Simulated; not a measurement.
# C6H6Cl2O: results and run times by method

C6H6Cl2O (SMILES C=C1CC(Cl)C=C(Cl)O1) has 15 atoms, and is taken here as neutral and with spin multiplicity 1. A run at the r²SCAN-D4/def2-SVP level (164 basis functions) finished in 2.9 s, on 4 threads of an Arm Neoverse V2. Every run below took under ten seconds.

Neighbour distances: C–Cl 1.72 to 1.82 Å, C–O 1.34 to 1.38 Å, C–C 1.32 to 1.52 Å, C–H 1.07 to 1.10 Å. Single points, run with an electronic-structure code. Hardware for each run: 4 threads of an Arm Neoverse V2.
- r²SCAN-D4 (def2-SVP, 164 functions; no search from other starts): 2.9 s; energy −1227.08946 hartree
- HF (STO-3G, 59 functions): 0.26 s; energy −1210.88219 hartree

No cost ratio is given, since the runs differ in settings.

The r²SCAN-D4/def2-SVP run was launched with `dft run input.yaml --threads 4 --pin off --max-ram 7830MiB --events-out events.jsonl --progress --plain --runs-dir runs`.

Times are wall-clock times, each measured once on a shared host, where other jobs can slow it. The times of the program are those of a development build of December 2026. Unless noted, its times include a search for a lower state from other starts. The results hold for the settings shown, and need not be converged.
